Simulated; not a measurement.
# Timings for TaVCu6S8: PBE, HSE06 and more

The system is a crystal of composition TaVCu6S8. A run at the HSE06 level (16 atoms, 2×2×4 k mesh) took 1.7 min, on one NVIDIA H100 GPU and 2 threads of an AMD EPYC 7R13 (Zen 3). Every run below took under five minutes.

Cell: 16 atoms, space group P-4m2, edges of 7.686, 7.686 and 5.438 Å, angles of 90°, 20.08 Å³ per atom. Single points with forces, stress and bands on a path, run with an electronic-structure code. Settings: no spin polarisation. Hardware for each run: one NVIDIA H100 GPU and 2 threads of an AMD EPYC 7R13 (Zen 3).

| Method | Basis | k mesh | Gap (eV) | Pressure (GPa) | Largest force (eV/Å) | Wall time | Notes |
| --- | --- | --- | --- | --- | --- | --- | --- |
| PBE | PAW, 420 eV | 4×4×6 | 1.16 | 2.1 | 0.263 | 17 s |  |
| r²SCAN | PAW, 500 eV | 4×4×6 | 1.30 | 0.0 | 0.001 | 16 s |  |
| HSE06 | PAW, 420 eV | 2×2×4 | 2.16 | 0.9 | 0.404 | 1.7 min | also fields on a grid |
| PBE0 | PAW, 420 eV | 2×2×4 | 2.89 | 0.8 | 0.421 | 2.9 min |  |

No ratio to PBE is drawn for r²SCAN, HSE06 or PBE0, since the runs differ in settings.

Starting cell: 16 atoms, space group P-4m2, edges of 7.768, 7.768 and 5.496 Å, angles of 90°, 20.73 Å³ per atom. Relaxation of cell and atoms, computed with an electronic-structure code. Further output: fields on a grid. Settings: plane waves to 500 eV with PAW; a 4×4×4 k mesh; no spin polarisation. r²SCAN took 33 s on one NVIDIA H100 GPU and 2 threads of an AMD EPYC 7R13 (Zen 3). Result: relaxed volume 20.08 Å³/atom, gap 1.30 eV.

Each time is the wall time of a single run on a shared host, where other jobs can slow it. Other jobs may have used the GPU too. The times of the program are those of a development build of December 2026. Gaps are read on the k mesh, which can miss the band edges. Results belong to these settings; their convergence is not shown here.
